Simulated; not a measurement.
# What PBE and RPA@PBE cost for Pd2O3

Pd2O3 has 5 atoms, and is taken here as neutral and with spin multiplicity 1. A run at the RPA@PBE/def2-TZVP level (173 basis functions) finished in 5.5 s, on 4 threads of an Arm Neoverse V2, building on an earlier run.

Neighbour distances: Pd–Pd 3.17 Å, Pd–O 1.91 to 1.96 Å, O–O 1.32 Å. Single points, run with an electronic-structure code. Settings: def2-TZVP (173 functions); no search from other starts; core potential; started from an earlier run. Each run used 4 threads of an Arm Neoverse V2.
- PBE-D4 (also forces): 2.1 s; energy −481.29208 hartree, HOMO–LUMO gap 0.65 eV, dipole 0.22 D
- r²SCAN-D4: 4.1 s; energy −481.43347 hartree, HOMO–LUMO gap 0.92 eV
- B3LYP-D4: 2.8 s; energy −481.51436 hartree, HOMO–LUMO gap 2.62 eV
- LC-ωPBE: 2.9 s; energy −481.27327 hartree, HOMO–LUMO gap 7.81 eV
- PBE0-D4: 2.9 s; energy −481.15323 hartree, HOMO–LUMO gap 3.08 eV
- RPA@PBE (3 frozen orbitals): 5.5 s; energy −480.82891 hartree, correlation energy −2.52119 hartree

No ratio to PBE-D4 is drawn for the higher levels, since the runs differ in settings.

The RPA@PBE run was launched with `dft run in.yaml --threads 4 --pin off --events-out ev --progress --plain --max-ram 4787MiB`.

Each time is the wall time of a single run on a shared host, where other jobs can slow it. The times of the program are those of a development build of December 2026. Results belong to these settings; their convergence is not shown here.
